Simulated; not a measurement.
# The cost of calculations on NbH3O3Cl2

NbH3O3Cl2 (SMILES [OH][Nb]([OH])([OH])([Cl])[Cl]) has 9 atoms, and is taken here as neutral and with spin multiplicity 1. A run at the CCSD(T)/def2-TZVPP level (275 basis functions) took 2.5 min, on 4 threads of an Intel Xeon 6975P-C (Granite Rapids).

Neighbour distances: Nb–Cl 2.34 to 2.36 Å, Nb–O 1.87 to 1.88 Å, O–H 0.96 Å. Single points, computed with an electronic-structure code. Settings: core potential. Hardware for each run: 4 threads of an Intel Xeon 6975P-C (Granite Rapids).

| Method | Basis | Energy (hartree) | Correlation energy (hartree) | HOMO–LUMO gap (eV) | Dipole (D) | Wall time | Notes |
| --- | --- | --- | --- | --- | --- | --- | --- |
| LDA | def2-TZVPP (275 functions) | −1200.59686 | – | 3.26 | – | 1.4 s |  |
| revPBE-D4 | def2-TZVPP (275 functions) | −1205.10413 | – | 3.32 | – | 1.9 s |  |
| B97M-V | def2-TZVPP (275 functions) | −1204.97935 | – | 3.81 | – | 6.5 s |  |
| r²SCAN-D4 | def2-TZVPP (275 functions) | −1205.14998 | – | 3.69 | 3.62 | 4.0 s | also forces |
| HSE06-D4 | def2-TZVPP (275 functions) | −1204.69278 | – | 4.62 | – | 3.4 s |  |
| PBE0-D4 | def2-TZVPP (275 functions) | −1204.71916 | – | 5.40 | – | 3.1 s |  |
| ωB97X-V | def2-TZVPP (275 functions) | −1205.00973 | – | 9.86 | – | 6.5 s |  |
| B2PLYP | def2-TZVPP (275 functions) | −1204.78525 | – | – | – | 8.5 s | 13 frozen orbitals |
| MP2 | def2-QZVPP (482 functions) | −1203.85153 | −1.72421 | – | – | 18 s | 13 frozen orbitals |
| RPA@PBE | def2-TZVPP (275 functions) | −1204.36636 | −2.38991 | – | – | 5.5 s | 13 frozen orbitals |
| CCSD(T) | def2-TZVPP (275 functions) | −1203.74540 | −1.65941 | – | – | 2.5 min | 13 frozen orbitals |

With matching settings and hardware, B2PLYP/def2-TZVPP took about 6.3 times as long as LDA/def2-TZVPP, RPA@PBE/def2-TZVPP about 4.1 times and CCSD(T)/def2-TZVPP about 110 times. No ratio to LDA/def2-TZVPP is drawn for r²SCAN-D4/def2-TZVPP or MP2/def2-QZVPP, since the runs differ in settings.

The CCSD(T)/def2-TZVPP run was launched with `dft run in.yaml --threads 4 --pin off --events-out ev --progress --plain --max-ram 11315MiB`.

Each time is the wall time of a single run on a shared host, where other jobs can slow it. The times of the program are those of a development build of December 2026. Unless noted, its times include a search for a lower state from other starts. The results hold for the settings shown, and need not be converged.
